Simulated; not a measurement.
# Timings for C7H7N: r²SCAN, CCSD(T) and more

C7H7N (SMILES N#CC1C=CCC=C1) has 15 atoms, and is taken here as neutral and with spin multiplicity 1. A run at the CCSD(T)/def2-SVP level (147 basis functions) finished in 38 s, on 4 threads of an Arm Neoverse V1.

Neighbour distances: C–N 1.16 Å, C–C 1.34 to 1.52 Å, C–H 1.09 to 1.11 Å. Single points, run with an electronic-structure code. Each run used 4 threads of an Arm Neoverse V1.
- MP2 (def2-TZVPP, 346 functions; 8 frozen orbitals): 12 s; energy −324.97057 hartree, correlation energy −1.29282 hartree
- CCSD(T) (def2-SVP, 147 functions; 8 frozen orbitals): 38 s; energy −324.48945 hartree, correlation energy −1.17032 hartree

No ratio is drawn from the two times, since the runs differ in settings.

Another geometry was used too. Neighbour distances: C–N 1.14 Å, C–C 1.32 to 1.51 Å, C–H 1.08 to 1.10 Å. Single point, computed with an electronic-structure code. Settings: def2-SVP (147 functions); no search from other starts. r²SCAN-D4 took 2.2 s on 4 threads of an Arm Neoverse V1. Result: energy −325.21524 hartree.

The CCSD(T)/def2-SVP run was launched with `dft run input.yaml --threads 4 --pin off --max-ram 7830MiB --events-out events.jsonl --progress --plain --runs-dir runs`.

Times are wall-clock times, each measured once on a shared host, where other jobs can slow it. The times of the program are those of a development build of December 2026. Unless noted, its times include a search for a lower state from other starts. Results belong to these settings; their convergence is not shown here.
